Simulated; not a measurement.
# CH5AlBN at 6 levels of theory: results, times and hardware

CH5AlBN has 9 atoms, and is taken here as neutral and with spin multiplicity 1. A run at the CCSD(T)/def2-TZVPP level (205 basis functions) finished in 55 s, on 2 threads of an Arm Neoverse V2.

Neighbour distances include: Al–N 1.82 Å, C–N 1.28 Å, B–N 1.65 Å, B–C 1.54 Å. Single points, computed with an electronic-structure code. Settings: def2-TZVPP (205 functions). Hardware for each run: 2 threads of an Arm Neoverse V2.
- PBE-D4: 2.1 s; energy −362.85052 hartree
- r²SCAN-D4: 4.5 s; energy −363.04880 hartree
- B3LYP-D4: 2.4 s; energy −363.19604 hartree
- PBE0-D4: 2.6 s; energy −362.88683 hartree, HOMO–LUMO gap 5.28 eV
- ωB97M-V: 9.0 s; energy −363.07832 hartree
- CCSD(T) (8 frozen orbitals): 55 s; energy −362.44854 hartree, correlation energy −0.60517 hartree

At the same numerical settings on the same kind of machine, r²SCAN-D4 took about 2.1 times as long as PBE-D4, ωB97M-V about 4.3 times and CCSD(T) about 26 times.

The CCSD(T) run was launched with `dft run in.yaml --threads 2 --pin off --events-out ev --progress --plain --max-ram 4352MiB`.

Each time is the wall time of a single run on a shared host, where other jobs can slow it. The program was a development build of December 2026, and later builds may differ in speed. Unless noted, its times include a search for a lower state from other starts. The results hold for the settings shown, and need not be converged.
